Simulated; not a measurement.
# C7H9N: results and run times by method

C7H9N has 17 atoms, and is taken here with a charge of +1 and with spin multiplicity 2. A run at the CCSD(T)/def2-TZVPP level (374 basis functions) needed 2.8 min, on one NVIDIA H100 GPU and 2 threads of an AMD EPYC 7R13 (Zen 3). Every run below took under five minutes.

Neighbour distances: C–N 1.33 Å, C–C 1.38 to 1.50 Å, C–H 1.08 to 1.09 Å. Single points, run with an electronic-structure code. Settings: unrestricted. Each one ran with one NVIDIA H100 GPU and 2 threads of an AMD EPYC 7R13 (Zen 3).

| Method | Basis | Energy (hartree) | Correlation energy (hartree) | Wall time | Notes |
| --- | --- | --- | --- | --- | --- |
| PBE-D4 | def2-TZVPP (374 functions) | −326.30330 | – | 24 s |  |
| r²SCAN-D4 | def2-TZVPP (374 functions) | −326.52472 | – | 38 s |  |
| B3LYP-D4 | def2-TZVPP (374 functions) | −326.74131 | – | 36 s |  |
| PBE0-D4 | def2-TZVPP (374 functions) | −326.32784 | – | 29 s |  |
| ωB97M-V | def2-TZVPP (374 functions) | −326.56485 | – | 29 s |  |
| B2PLYP | def2-TZVPP (374 functions) | −326.41616 | – | 26 s | 8 frozen orbitals |
| MP2 | def2-QZVPP (726 functions) | −325.96143 | −1.33843 | 22 s | 8 frozen orbitals |
| CCSD(T) | def2-TZVPP (374 functions) | −325.98924 | −1.38034 | 2.8 min | 8 frozen orbitals |

No ratio to PBE-D4/def2-TZVPP is drawn for the higher levels, because of different settings or searches for a lower state.

Another geometry was used too. Neighbour distances: C–N 1.31 to 1.47 Å, C–C 0.96 to 1.53 Å, C–H 1.04 to 1.28 Å. No bond of normal length joins C7H6N, H, H and H, which come within 1.35 Å. The geometry need not be a minimum. Single point, computed with an electronic-structure code. Settings: aug-cc-pVDZ (265 functions); unrestricted. RPA@HF (8 frozen orbitals) took 4.7 min on 2 threads of an AMD EPYC 7R13 (Zen 3). Result: energy −324.84896 hartree, correlation energy −1.23417 hartree.

⟨S²⟩ of the unrestricted determinant reaches 1.39, against 0.75 for a pure spin state.

The CCSD(T)/def2-TZVPP run was launched with `dft run in.yaml --threads 2 --pin off --events-out ev --progress --plain --max-ram 32768MiB --backend cuda --devices 0, --max-vram 18GiB`.

Each time is the wall time of a single run on a shared host, where other jobs can slow it. Other jobs may have used the GPU too. The times of the program are those of a development build of December 2026. Unless noted, its times include a search for a lower state from other starts. The results hold for the settings shown, and need not be converged.
